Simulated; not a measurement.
Timings for C6H6O2: r²SCAN and B3LYP

C6H6O2 (SMILES Oc1ccc(O)cc1) has 14 atoms, and is taken here as neutral and with spin multiplicity 3, which need not be its ground state. A run at the B3LYP-D4/def2-TZVP level (284 basis functions) needed 32 s, on 4 threads of an Arm Neoverse V2. Every run below took under a minute.

Neighbour distances: C–O 1.37 Å, C–C 1.39 Å, O–H 0.96 Å, C–H 1.08 Å. Single point with forces, run with an electronic-structure code. Settings: def2-TZVP (284 functions); unrestricted. B3LYP-D4 took 32 s on 4 threads of an Arm Neoverse V2. Result: energy −382.73176 hartree.

Another geometry was used too. Neighbour distances: C–O 1.36 Å, C–C 1.38 to 1.39 Å, O–H 0.96 Å, C–H 1.08 Å. Single point, computed with an electronic-structure code. Settings: def2-SVP (142 functions); unrestricted; no search from other starts. r²SCAN-D4 took 4.2 s on 4 threads of an Arm Neoverse V2. Result: energy −382.07055 hartree.

The B3LYP-D4/def2-TZVP run was launched with:
    dft run input.yaml --threads 4 --pin off --max-ram 11264MiB --backend cpu --events-out ev --progress --plain --runs-dir out

Each time is the wall time of a single run on a host shared with other jobs, which makes it rough. The times of the program are those of a development build of December 2026. Unless noted, its times include a search for a lower state from other starts. The results hold for the settings shown, and need not be converged.
